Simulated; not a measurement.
# How long does r²SCAN take for ZrO2?

The system is a crystal of composition ZrO2. A relaxation of cell and atoms at the r²SCAN level (6 atoms, 4×4×4 k mesh) needed 8.0 s, on 1 thread of an AMD EPYC 9R45 (Zen 5). Every run below took under ten seconds.

Starting cell: 6 atoms, space group Fd-3m, edges of 4.653 Å, angles of 60°, 11.87 Å³ per atom. Relaxations of cell and atoms, computed with an electronic-structure code. Settings: a 4×4×4 k mesh; no spin polarisation.

| Method | Basis | Relaxed volume (Å³/atom) | Gap (eV) | Wall time | Hardware |
| --- | --- | --- | --- | --- | --- |
| PBE | PAW, 420 eV | 10.88 | none | 8.6 s | 1 thread, Intel Xeon Platinum 8488C (Sapphire Rapids) |
| r²SCAN | PAW, 500 eV | 10.59 | none | 8.0 s | 1 thread, AMD EPYC 9R45 (Zen 5) |

No ratio is drawn from the two times, since the runs differ in hardware and settings.

The r²SCAN run was launched with `dft run input.yaml --threads 1 --pin off --max-ram 3072MiB --backend cpu --events-out ev --progress --plain --runs-dir out`.

Times are wall-clock times, each measured once on a host shared with other jobs, which makes it rough. The program was a development build of December 2026, and later builds may differ in speed. Results belong to these settings; their convergence is not shown here.
